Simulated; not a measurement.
# C2H9GeN: results and run times by method

C2H9GeN has 13 atoms, and is taken here with a charge of −1 and with spin multiplicity 2. A run at the B2PLYP/cc-pVDZ level (114 basis functions) needed 4.7 s, on 4 threads of an Arm Neoverse V1.

Neighbour distances include: Ge–N 1.84 Å, Ge–C 1.95 Å, C–N 1.44 Å, Ge–H 1.54 to 1.55 Å. Single points, run with an electronic-structure code. Settings: unrestricted. Hardware for each run: 4 threads of an Arm Neoverse V1.
- r²SCAN0-D3(BJ) (def2-SVP, 119 functions): 36 s; energy −2212.79062 hartree
- B2PLYP (cc-pVDZ, 114 functions; 12 frozen orbitals; no search from other starts): 4.7 s; energy −2212.65690 hartree

No cost ratio is given, since the runs differ in settings.

The B2PLYP/cc-pVDZ run was launched with `dft run in.yaml --threads 4 --pin off --events-out ev --progress --plain --max-ram 3916MiB`.

Times are wall-clock times, each measured once on a shared host, where other jobs can slow it. The times of the program are those of a development build of December 2026. Unless noted, its times include a search for a lower state from other starts. Results belong to these settings; their convergence is not shown here.
